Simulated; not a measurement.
# How long does r²SCAN take for C5H4F3N?

C5H4F3N (SMILES CC(=CC#N)C(F)(F)F) has 13 atoms, and is taken here as neutral and with spin multiplicity 1. A run at the r²SCAN-D4/def2-SVP level (146 basis functions) finished in 1.9 s, on 4 threads of an Arm Neoverse V1. Every run below took under ten seconds.

Neighbour distances: C–F 1.34 Å, C–N 1.15 Å, C–C 1.34 to 1.51 Å, C–H 1.08 to 1.09 Å. Single points, run with an electronic-structure code. Each run used 4 threads of an Arm Neoverse V1.
- r²SCAN-D4 (def2-SVP, 146 functions; no search from other starts): 1.9 s; energy −546.51812 hartree
- HF (STO-3G, 49 functions): 0.22 s; energy −537.16985 hartree

No ratio is drawn from the two times, since the runs differ in settings.

The r²SCAN-D4/def2-SVP run was launched with `dft run input.yaml --threads 4 --pin off --max-ram 7830MiB --events-out events.jsonl --progress --plain --runs-dir runs`.

Each time is the wall time of a single run on a host shared with other jobs, which makes it rough. The program was a development build of December 2026, and later builds may differ in speed. Unless noted, its times include a search for a lower state from other starts. Results belong to these settings; their convergence is not shown here.
